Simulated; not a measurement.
# Timings for C4H7BOSi: r²SCAN, CCSD(T) and more

C4H7BOSi (SMILES Bc1occc1[SiH3]) has 14 atoms, and is taken here as neutral and with spin multiplicity 1. A run at the CCSD(T)/def2-SVP level (137 basis functions) took 31 s, on 2 threads of an Intel Xeon at 2.7 GHz. Every run below took under a minute.

Neighbour distances include: Si–C 1.88 Å, C–O 1.33 to 1.39 Å, C–C 1.38 to 1.43 Å, B–C 1.52 Å. Single points, computed with an electronic-structure code. Each run used 2 threads of an Intel Xeon at 2.7 GHz.
- MP2 (def2-TZVPP, 326 functions; 11 frozen orbitals): 17 s; energy −545.18133 hartree, correlation energy −1.08751 hartree
- CCSD(T) (def2-SVP, 137 functions; 11 frozen orbitals): 31 s; energy −544.68237 hartree, correlation energy −0.97745 hartree

No ratio is drawn from the two times, since the runs differ in settings.

Another geometry was used too. Neighbour distances include: Si–C 1.87 Å, C–O 1.33 to 1.37 Å, C–C 1.37 to 1.41 Å, B–C 1.52 Å. Single point, run with an electronic-structure code. Settings: def2-SVP (137 functions); no search from other starts. r²SCAN-D4 took 2.5 s on 2 threads of an Intel Xeon at 2.7 GHz. Result: energy −545.70798 hartree, HOMO–LUMO gap 3.75 eV.

The CCSD(T)/def2-SVP run was launched with `dft run input.yaml --threads 2 --pin off --max-ram 5220MiB --events-out events.jsonl --progress --plain --runs-dir runs`.

Each time is the wall time of a single run on a host shared with other jobs, which makes it rough. The program was a development build of December 2026, and later builds may differ in speed. Unless noted, its times include a search for a lower state from other starts. The results hold for the settings shown, and need not be converged.
